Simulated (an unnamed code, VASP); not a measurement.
ScCo: results and run times by method

The system is a crystal of composition ScCo. A run at the r²SCAN level (4 atoms, 12×12×10 k mesh) took 39 min in VASP, with 1 MPI rank on an AMD EPYC (Zen 5).

Starting cell: 4 atoms, space group P6_3/mmc, edges of 4.202, 4.202 and 4.548 Å, angles of 90°, 90° and 120°, 17.39 Å³ per atom. Relaxation of cell and atoms, computed with the unnamed code. Further output: populations. Settings: plane waves to 420 eV with PAW; a 12×12×10 k mesh; spin-polarised; PBE. Result: relaxed volume 17.42 Å³/atom, no gap, net moment 1.06 μB.

Another cell: 4 atoms, space group P6_3/mmc, edges of 4.265, 4.265 and 4.432 Å, angles of 90°, 90° and 120°, 17.46 Å³ per atom. Single point with forces, stress, populations and fields on a grid, computed with VASP 6.6.1. Settings: plane waves to 660 eV with PAW (Co, Sc_sv); a 12×12×10 k mesh; spin-polarised. r²SCAN took 39 min with 1 MPI rank on an AMD EPYC (Zen 5). Result: no gap, pressure 0.2 GPa, net moment 1.08 μB.

The time of r²SCAN includes a first step with PBE, which took 8.6 min.

Each step of the r²SCAN run was launched with:
    mpirun -np 1 vasp_std > vasp.out

Times are wall-clock times, each measured once on a host shared with other jobs, which makes it rough. The unnamed code was a development build of December 2026. The results hold for the settings shown, and need not be converged.
